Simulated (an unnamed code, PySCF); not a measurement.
# How long does CCSD(T) take for SiCl3?

SiCl3 (SMILES Cl[Si-](Cl)Cl) has 4 atoms, and is taken here with a charge of −1 and with spin multiplicity 1. A run at the CCSD(T)/def2-TZVP level (148 basis functions) needed 22 s in the unnamed code, on 1 thread of an Intel Xeon Platinum 8259CL (Cascade Lake).

Neighbour distances: Si–Cl 2.17 Å. Single points, computed with PySCF 2.14.0. Settings: STO-6G (36 functions). Hardware for each run: 1 thread of an Arm Neoverse V2.

| Method | Energy (hartree) | Correlation energy (hartree) | HOMO–LUMO gap (eV) | Notes |
| --- | --- | --- | --- | --- |
| PBE | −1663.64961 | – | 6.47 |  |
| SVWN5 | −1658.58842 | – | 6.31 |  |
| r²SCAN | −1664.39314 | – | 7.02 |  |
| B3LYP | −1664.40349 | – | 8.28 |  |
| M06-2X | −1664.30428 | – | 10.76 |  |
| PBE0 | −1663.88904 | – | 8.73 |  |
| B2PLYP | −1663.75538 | – | – | 20 frozen orbitals |
| MP2 | −1662.00613 | −0.03283 | – | 20 frozen orbitals |
| CISD | −1662.01584 | −0.04253 | – | 20 frozen orbitals |
| CCSD(T) | −1662.01748 | −0.04417 | – | 20 frozen orbitals |
| CCSDT | −1662.01765 | −0.04434 | – | 20 frozen orbitals |
| CCSDT(Q) | −1662.01764 | −0.04433 | – | 20 frozen orbitals |
| CCSDTQ | −1662.01763 | −0.04433 | – | 20 frozen orbitals |

The highest filled level lies above zero in at least one run, where the extra charge is then held only by the finite basis. CCSDTQ lies 0.15 millihartree below CCSD(T).

Another geometry was used too. Neighbour distances: Si–Cl 2.20 Å. Single points, computed with the unnamed code. Settings: def2-TZVP (148 functions). Each run used 1 thread of an Intel Xeon Platinum 8259CL (Cascade Lake).

| Method | Energy (hartree) | Correlation energy (hartree) | Wall time | Notes |
| --- | --- | --- | --- | --- |
| PBE | −1669.64410 | – | 2.7 s |  |
| r²SCAN | −1670.23644 | – | 6.3 s |  |
| HF | −1667.66542 | – | 3.3 s |  |
| ωB97M-V | −1670.27536 | – | 17 s |  |
| B2PLYP | −1669.84022 | – | 7.5 s | 20 frozen orbitals |
| MP2 | −1668.33941 | −0.67399 | 5.4 s | 20 frozen orbitals |
| CCSD(T) | −1668.42564 | −0.76022 | 22 s | 20 frozen orbitals |

At the same numerical settings on the same kind of machine, r²SCAN took about 2.3 times as long as PBE, ωB97M-V about 6.1 times and MP2 about 2.0 times. No ratio to PBE is drawn for B2PLYP or CCSD(T), since the runs differ in settings. MP2 gives 89 % of the correlation energy of CCSD(T).

The CCSD(T)/def2-TZVP run was launched with `dft run in.yaml --threads 1 --pin off --max-ram 3480MiB --events-out events.jsonl --progress --plain --runs-dir runs`.

Times are wall-clock times, each measured once on a shared host, where other jobs can slow it. The times of the unnamed code are those of a development build of December 2026. Unless noted, its times include a search for a lower state from other starts. The results hold for the settings shown, and need not be converged.
